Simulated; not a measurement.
# Timings for Mg8Al15SbO32: PBEsol and HSE06

The system is a supercell of composition Mg8Al15SbO32. A run at the HSE06 level (56 atoms, 1×1×1 shifted k mesh) needed 27 s, on one NVIDIA H100 GPU and 2 threads of an AMD EPYC 7R13 (Zen 3).

Cell: 56 atoms, edges of 8.106 Å, angles of 90°, 9.51 Å³ per atom. Single point with forces, populations and analysis of states, computed with an electronic-structure code. Settings: plane waves to 420 eV with PAW; a 1×1×1 shifted k mesh; no spin polarisation; symmetry off. HSE06 took 27 s on one NVIDIA H100 GPU and 2 threads of an AMD EPYC 7R13 (Zen 3). Result: gap 4.23 eV, largest force 0.166 eV/Å.

Starting cell: 56 atoms, edges of 8.106 Å, angles of 90°, 9.51 Å³ per atom. Its atoms' positions may differ from those above. Relaxation of the atoms, computed with an electronic-structure code. Further output: populations. Settings: plane waves to 420 eV with PAW; a 1×1×1 shifted k mesh; no spin polarisation; symmetry off. PBEsol took 25 s on 7 threads of an Arm Neoverse V2. Result: gap 3.16 eV.

The HSE06 run was launched with `dft run in.yaml --threads 2 --pin off --max-ram 20900MiB --runs-dir r --events-out ev --progress --plain --backend cuda --devices 0, --max-vram 18GiB`.

Times are wall-clock times, each measured once on a host shared with other jobs, which makes it rough. Other jobs may have used the GPU too. The times of the program are those of a development build of December 2026. Gaps lie between the cell's highest filled and lowest empty level on the k mesh. The 1×1×1 mesh is coarse, and a denser one would cost more. Results belong to these settings; their convergence is not shown here.
